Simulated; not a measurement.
# How long does MP2 take for Cu6?

Cu6 has 6 atoms, and is taken here as neutral and with spin multiplicity 1. A run at the MP2/def2-TZVP level (270 basis functions) finished in 20 s, on 4 threads of an Arm Neoverse V1, building on an earlier run.

Neighbour distances: Cu–Cu 2.30 to 2.36 Å. Single points, computed with an electronic-structure code. Settings: def2-TZVP (270 functions); no search from other starts; started from an earlier run. Hardware for each run: 4 threads of an Arm Neoverse V1.
- PBE-D4 (also forces): 8.0 s; energy −9841.87077 hartree, HOMO–LUMO gap 1.97 eV
- r²SCAN-D4: 16 s; energy −9843.21772 hartree, HOMO–LUMO gap 2.18 eV
- PBE0-D4: 20 s; energy −9841.80368 hartree, HOMO–LUMO gap 3.57 eV
- r²SCAN0-D4: 25 s; energy −9842.86124 hartree, HOMO–LUMO gap 3.73 eV
- MP2 (54 frozen orbitals): 20 s; energy −9836.27798 hartree, correlation energy −2.68139 hartree

No ratio to PBE-D4 is drawn for the higher levels, since the runs differ in settings.

The MP2 run was launched with `dft run in.yaml --threads 4 --pin off --events-out ev --progress --plain --max-ram 4787MiB`.

Each time is the wall time of a single run on a host shared with other jobs, which makes it rough. The program was a development build of December 2026, and later builds may differ in speed. The results hold for the settings shown, and need not be converged.
